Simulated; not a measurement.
# The cost of calculations on Mg3Cd2S5

The system is a crystal of composition Mg3Cd2S5. A run at the r²SCAN level (10 atoms, 10×10×10 k mesh) finished in 3.3 min, on 4 threads of an Arm Neoverse V2. Every run below took under five minutes.

Cell: 10 atoms, space group I4/mmm, edges of 13.658 Å, angles of 164.1°, 164.1° and 22.6°, 19.14 Å³ per atom. Single points with forces and stress, computed with an electronic-structure code. Settings: no spin polarisation. Hardware for each run: 4 threads of an Arm Neoverse V2.

| Method | Basis | k mesh | Gap (eV) | Pressure (GPa) | Largest force (eV/Å) | Wall time | Notes |
| --- | --- | --- | --- | --- | --- | --- | --- |
| PBE | PAW, 420 eV | 6×6×6 | 1.04 | 0.0 | 0.005 | 5.1 s |  |
| r²SCAN | PAW, 500 eV | 10×10×10 | 1.56 | −1.4 | 0.031 | 3.3 min | also bands on a path, DOS, Bader charges, populations and fields on a grid |

No cost ratio is given, since the runs differ in settings.

The r²SCAN run was launched with `dft run input.yaml --threads 4 --pin off --max-ram 8192MiB --backend cpu --events-out ev --progress --plain --runs-dir out`.

Each time is the wall time of a single run on a shared host, where other jobs can slow it. The program was a development build of December 2026, and later builds may differ in speed. Gaps are read on the k mesh, which can miss the band edges. Results belong to these settings; their convergence is not shown here.
